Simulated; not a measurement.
# What PBE and B3LYP cost for BH2ClF

BH2ClF has 5 atoms, and is taken here as neutral and with spin multiplicity 2. A geometry optimisation at the B3LYP-D4/def2-SVP level (56 basis functions) needed 90 s, on 1 thread of an Arm Neoverse V2. Every run below took under five minutes.

Neighbour distances at the start: B–F 1.32 Å, B–H 1.20 Å. No bond of normal length joins BH2F and Cl, which come within 2.70 Å. Geometry optimisation, computed with an electronic-structure code. Settings: def2-SVP (56 functions); unrestricted. B3LYP-D4 took 90 s on 1 thread of an Arm Neoverse V2. Result: energy −585.84331 hartree, dipole 0.88 D.

Neighbour distances at the start: B–F 1.33 Å, B–H 1.22 Å. No bond of normal length joins BH2F and Cl, which come within 2.70 Å. Geometry optimisation, computed with an electronic-structure code. Settings: def2-SVP (56 functions); unrestricted. PBE took 74 s on 1 thread of an Arm Neoverse V1. Result: energy −585.47980 hartree, dipole 1.30 D.

The B3LYP-D4 run was launched with `dft run input.yaml --threads 1 --pin off --max-ram 2048MiB --backend cpu --events-out ev --progress --plain --runs-dir out`.

Each time is the wall time of a single run on a shared host, where other jobs can slow it. The program was a development build of December 2026, and later builds may differ in speed. Unless noted, its times include a search for a lower state from other starts. Results belong to these settings; their convergence is not shown here.
